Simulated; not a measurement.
# Y32SbN31 at 2 levels of theory: results, times and hardware

The system is a supercell of composition Y32SbN31 with a charge of +1 per cell. A run at the HSE06 level (64 atoms, 1×1×1 shifted k mesh) took 54 s, on one NVIDIA GB300 GPU and 8 threads of an Arm Neoverse V2. Every run below took under a minute.

Cell: 64 atoms, edges of 9.713 Å, angles of 90°, 14.32 Å³ per atom. Single point with forces, populations and analysis of states, computed with an electronic-structure code. Settings: plane waves to 420 eV with PAW; a 1×1×1 shifted k mesh; spin-polarised; symmetry off. HSE06 took 54 s on one NVIDIA GB300 GPU and 8 threads of an Arm Neoverse V2. Result: gap 0.63 eV, largest force 0.141 eV/Å, net moment 1.00 μB.

Starting cell: 64 atoms, edges of 9.713 Å, angles of 90°, 14.32 Å³ per atom. Its atoms' positions may differ from those above. Relaxation of the atoms, run with an electronic-structure code. Further output: populations. Settings: plane waves to 420 eV with PAW; a 1×1×1 shifted k mesh; spin-polarised; symmetry off. PBEsol took 18 s on one NVIDIA GB300 GPU and 8 threads of an Arm Neoverse V2. Result: gap 0.14 eV, net moment 1.00 μB.

The HSE06 run was launched with `dft run in.yaml --threads 8 --pin off --max-ram 118750MiB --runs-dir r --events-out ev --progress --plain --backend cuda --devices 0,`.

Each time is the wall time of a single run on a host shared with other jobs, which makes it rough. Other jobs may have used the GPU too. The program was a development build of December 2026, and later builds may differ in speed. With spin, its times can include a search for a lower state. Gaps lie between the cell's highest filled and lowest empty level on the k mesh. The results hold for the settings shown, and need not be converged.
